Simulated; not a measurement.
# TaHO3 at 3 levels of theory: results, times and hardware

TaHO3 has 5 atoms, and is taken here with a charge of −1 and with spin multiplicity 2. A run at the PBE0-D4/def2-TZVPD level (172 basis functions) needed 14 s, on 4 threads of an Intel Xeon Platinum 8375C (Ice Lake), building on an earlier run. Every run below took under a minute.

Neighbour distances: Ta–O 1.85 to 1.93 Å, O–O 1.49 Å, O–H 0.96 Å. Single points, run with an electronic-structure code. Settings: def2-TZVPD (172 functions); unrestricted; no search from other starts; core potential; started from an earlier run. Each run used 4 threads of an Intel Xeon Platinum 8375C (Ice Lake).

| Method | Energy (hartree) | Wall time |
| --- | --- | --- |
| PBE-D4 | −283.20265 | 10 s |
| r²SCAN-D4 | −283.30865 | 14 s |
| PBE0-D4 | −283.12965 | 14 s |

No ratio to PBE-D4 is drawn for r²SCAN-D4 or PBE0-D4, because of a start from an earlier run. The highest filled level lies above zero in at least one run, where the extra charge is then held only by the finite basis. ⟨S²⟩ of the unrestricted determinant reaches 1.04, against 0.75 for a pure spin state.

The PBE0-D4 run was launched with `dft run in.yaml --threads 4 --pin off --events-out ev --progress --plain --max-ram 3916MiB`.

Times are wall-clock times, each measured once on a shared host, where other jobs can slow it. The times of the program are those of a development build of December 2026. Results belong to these settings; their convergence is not shown here.
